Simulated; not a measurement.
Timings for AlSiNH2F2: PBE0, MP2 and more

AlSiNH2F2 (SMILES [F][AlH][NH][Si]F) has 7 atoms, and is taken here as neutral and with spin multiplicity 1. A run at the MP2/def2-TZVPP level (205 basis functions) finished in 16 s, on 1 thread of an Intel Xeon at 2.5 GHz (Skylake/Cascade Lake).

Neighbour distances include: Si–F 1.65 Å, Al–F 1.67 Å, Si–N 1.74 Å, Al–N 1.80 Å. Single points, computed with an electronic-structure code. Each one ran with 1 thread of an Intel Xeon at 2.5 GHz (Skylake/Cascade Lake).

Method   Basis                       Energy (hartree)  Correlation energy (hartree)  HOMO–LUMO gap (eV)  Dipole (D)  Wall time  Notes
PBE0     def2-TZVPD (221 functions)  −787.38019        –                             5.75                0.81        22 s       also forces
MP2      def2-TZVPP (205 functions)  −786.54327        −0.88315                      –                   –           16 s       13 frozen orbitals
CCSD(T)  def2-SVP (88 functions)     −785.86115        −0.71946                      –                   –           14 s       13 frozen orbitals

No ratio to PBE0/def2-TZVPD is drawn for MP2/def2-TZVPP or CCSD(T)/def2-SVP, since the runs differ in settings.

The MP2/def2-TZVPP run was launched with:
    dft run input.yaml --threads 1 --pin off --max-ram 2610MiB --events-out events.jsonl --progress --plain --runs-dir runs

Each time is the wall time of a single run on a host shared with other jobs, which makes it rough. The program was a development build of December 2026, and later builds may differ in speed. Unless noted, its times include a search for a lower state from other starts. Results belong to these settings; their convergence is not shown here.
